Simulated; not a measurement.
# The cost of calculations on CH7BSiZn

CH7BSiZn has 11 atoms, and is taken here as neutral and with spin multiplicity 1. A run at the CCSD(T)/def2-SVP level (112 basis functions) took 34 s, on 2 threads of an AMD EPYC (Zen 3). Every run below took under a minute.

Neighbour distances include: Zn–B 2.15 Å, Si–C 1.89 Å, B–Si 2.02 Å, Si–H 1.50 to 1.51 Å. Single points, computed with an electronic-structure code. Each one ran with 2 threads of an AMD EPYC (Zen 3).
- MP2 (def2-TZVPP, 266 functions; 12 frozen orbitals): 21 s; energy −2134.62152 hartree, correlation energy −1.26653 hartree
- CCSD(T) (def2-SVP, 112 functions; 12 frozen orbitals): 34 s; energy −2133.71235 hartree, correlation energy −0.77494 hartree

No cost ratio is given, since the runs differ in settings.

Another geometry was used too. Neighbour distances include: Zn–B 2.08 Å, Si–C 1.92 Å, B–Si 1.97 Å, Si–H 1.48 to 1.49 Å. Single point, computed with an electronic-structure code. Settings: def2-SVP (112 functions); no search from other starts. r²SCAN-D4 took 6.3 s on 2 threads of an AMD EPYC (Zen 3). Result: energy −2135.53498 hartree.

The CCSD(T)/def2-SVP run was launched with `dft run input.yaml --threads 2 --pin off --max-ram 4350MiB --events-out events.jsonl --progress --plain --runs-dir runs`.

Times are wall-clock times, each measured once on a host shared with other jobs, which makes it rough. The program was a development build of December 2026, and later builds may differ in speed. Unless noted, its times include a search for a lower state from other starts. Results belong to these settings; their convergence is not shown here.
